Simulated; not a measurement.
# Timings for CH4FISn: LDA, CCSD(T) and more

CH4FISn (SMILES [CH3][SnH]([F])[I]) has 8 atoms, and is taken here as neutral and with spin multiplicity 1. A run at the CCSD(T)/def2-TZVPP level (218 basis functions) took 1.9 min, on 4 threads of an Intel Xeon Platinum 8488C (Sapphire Rapids).

Neighbour distances include: Sn–I 2.67 Å, Sn–F 1.92 Å, Sn–C 2.12 Å, Sn–H 1.70 Å. Single points, run with an electronic-structure code. Settings: core potential. Each one ran with 4 threads of an Intel Xeon Platinum 8488C (Sapphire Rapids).

| Method | Basis | Energy (hartree) | Correlation energy (hartree) | HOMO–LUMO gap (eV) | Dipole (D) | Wall time | Notes |
| --- | --- | --- | --- | --- | --- | --- | --- |
| LDA | def2-TZVPP (218 functions) | −650.72363 | – | 4.22 | – | 0.80 s |  |
| BLYP-D4 | def2-TZVPP (218 functions) | −652.37547 | – | 4.21 | – | 1.2 s |  |
| B97M-V | def2-TZVPP (218 functions) | −652.45796 | – | 4.97 | – | 4.7 s |  |
| r²SCAN-D4 | def2-TZVPP (218 functions) | −652.63956 | – | 4.88 | 3.25 | 2.6 s | also forces |
| HSE06-D4 | def2-TZVPP (218 functions) | −652.37418 | – | 5.59 | – | 2.1 s |  |
| PBE0-D4 | def2-TZVPP (218 functions) | −652.38436 | – | 6.35 | – | 1.9 s |  |
| r²SCANh-D4 | def2-TZVPP (218 functions) | −652.61079 | – | 5.60 | – | 3.4 s |  |
| B2PLYP | def2-TZVPP (218 functions) | −652.03744 | – | – | – | 3.9 s | 10 frozen orbitals |
| MP2 | def2-QZVPP (398 functions) | −651.47335 | −1.67162 | – | – | 11 s | 10 frozen orbitals |
| RPA@PBE | def2-TZVPP (218 functions) | −651.48649 | −1.75369 | – | – | 3.8 s | 10 frozen orbitals |
| CCSD(T) | def2-TZVPP (218 functions) | −651.05590 | −1.26516 | – | – | 1.9 min | 10 frozen orbitals |

With matching settings and hardware, B2PLYP/def2-TZVPP took about 3.1 times as long as BLYP-D4/def2-TZVPP, RPA@PBE/def2-TZVPP about 3.0 times and CCSD(T)/def2-TZVPP about 91 times. No ratio to BLYP-D4/def2-TZVPP is drawn for r²SCAN-D4/def2-TZVPP or MP2/def2-QZVPP, since the runs differ in settings.

The CCSD(T)/def2-TZVPP run was launched with `dft run in.yaml --threads 4 --pin off --events-out ev --progress --plain --max-ram 10444MiB`.

Times are wall-clock times, each measured once on a shared host, where other jobs can slow it. The times of the program are those of a development build of December 2026. Unless noted, its times include a search for a lower state from other starts. Results belong to these settings; their convergence is not shown here.
